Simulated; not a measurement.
# The cost of calculations on Zn16Sn15SiP31

The system is a supercell of composition Zn16Sn15SiP31 with a charge of +1 per cell. A run at the HSE06 level (63 atoms, 1×1×1 shifted k mesh) took 27 s, on one NVIDIA GB200 GPU and 8 threads of an Arm Neoverse V2. Every run below took under a minute.

Cell: 63 atoms, edges of 11.244, 11.244 and 11.281 Å, angles of 90°, 22.64 Å³ per atom. Single point with forces, populations and analysis of states, run with an electronic-structure code. Settings: plane waves to 420 eV with PAW; a 1×1×1 shifted k mesh; no spin polarisation; symmetry off. HSE06 took 27 s on one NVIDIA GB200 GPU and 8 threads of an Arm Neoverse V2. Result: gap 1.30 eV, largest force 0.396 eV/Å.

Starting cell: 63 atoms, edges of 11.244, 11.244 and 11.281 Å, angles of 90°, 22.64 Å³ per atom. Its atoms' positions may differ from those above. Relaxation of the atoms, run with an electronic-structure code. Further output: populations. Settings: plane waves to 420 eV with PAW; a 1×1×1 shifted k mesh; no spin polarisation; symmetry off. PBEsol took 12 s on one NVIDIA GB200 GPU and 8 threads of an Arm Neoverse V2. Result: gap 0.66 eV.

The HSE06 run was launched with `dft run in.yaml --threads 8 --pin off --max-ram 118750MiB --runs-dir r --events-out ev --progress --plain --backend cuda --devices 0, --max-vram 170GiB`.

Times are wall-clock times, each measured once on a shared host, where other jobs can slow it. Other jobs may have used the GPU too. The program was a development build of December 2026, and later builds may differ in speed. Gaps lie between the cell's highest filled and lowest empty level on the k mesh. Results belong to these settings; their convergence is not shown here.
